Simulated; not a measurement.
# How long does r²SCAN take for B3SiH7S?

B3SiH7S (SMILES B[SiH]1[BH2-][S+]1B) has 12 atoms, and is taken here as neutral and with spin multiplicity 1. A run at the r²SCAN-D4/def2-SVP level (113 basis functions) took 0.82 s, on 2 threads of an AMD EPYC 9R45 (Zen 5).

Neighbour distances include: Si–S 2.44 Å, B–S 1.75 to 2.02 Å, B–Si 1.92 to 1.96 Å, Si–H 1.48 Å. Single points, computed with an electronic-structure code. Each one ran with 2 threads of an AMD EPYC 9R45 (Zen 5).
- r²SCAN-D4 (def2-SVP, 113 functions; no search from other starts): 0.82 s; energy −766.00850 hartree
- HF (STO-3G, 40 functions): 0.12 s; energy −755.95856 hartree

No ratio is drawn from the two times, since the runs differ in settings.

The r²SCAN-D4/def2-SVP run was launched with `dft run input.yaml --threads 2 --pin off --max-ram 4350MiB --events-out events.jsonl --progress --plain --runs-dir runs`.

Times are wall-clock times, each measured once on a host shared with other jobs, which makes it rough. The program was a development build of December 2026, and later builds may differ in speed. Unless noted, its times include a search for a lower state from other starts. The results hold for the settings shown, and need not be converged.
